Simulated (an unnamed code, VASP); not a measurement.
# NbHg2Sb3: results and run times by method

The system is a crystal of composition NbHg2Sb3. A relaxation of cell and atoms at the r²SCAN+rVV10 level (6 atoms, 6×6×4 k mesh) took 2.3 min in the unnamed code, on 2 threads of an AMD EPYC 7R13 (Zen 3).

Starting cell: 6 atoms, space group Cmmm, edges of 5.833, 5.833 and 5.759 Å, angles of 90°, 90° and 127.4°, 25.94 Å³ per atom. Relaxation of cell and atoms, computed with the unnamed code. Settings: plane waves to 500 eV with PAW; a 6×6×4 k mesh; no spin polarisation. r²SCAN+rVV10 took 2.3 min on 2 threads of an AMD EPYC 7R13 (Zen 3). Result: relaxed volume 27.00 Å³/atom, no gap.

The cell is the same as at the start above. Single point with forces and stress, computed with VASP 6.6.1. Settings: plane waves to 500 eV with PAW (Hg, Nb_sv, Sb); a 4×4×4 k mesh; no spin polarisation; PBEsol. Result: no gap, pressure 0.3 GPa.

The r²SCAN+rVV10 run was launched with `dft run input.yaml --threads 2 --pin off --max-ram 20275MiB --backend cpu --events-out ev --progress --plain --runs-dir out`.

Times are wall-clock times, each measured once on a shared host, where other jobs can slow it. The unnamed code was a development build of December 2026, and later builds may differ in speed. Results belong to these settings; their convergence is not shown here.
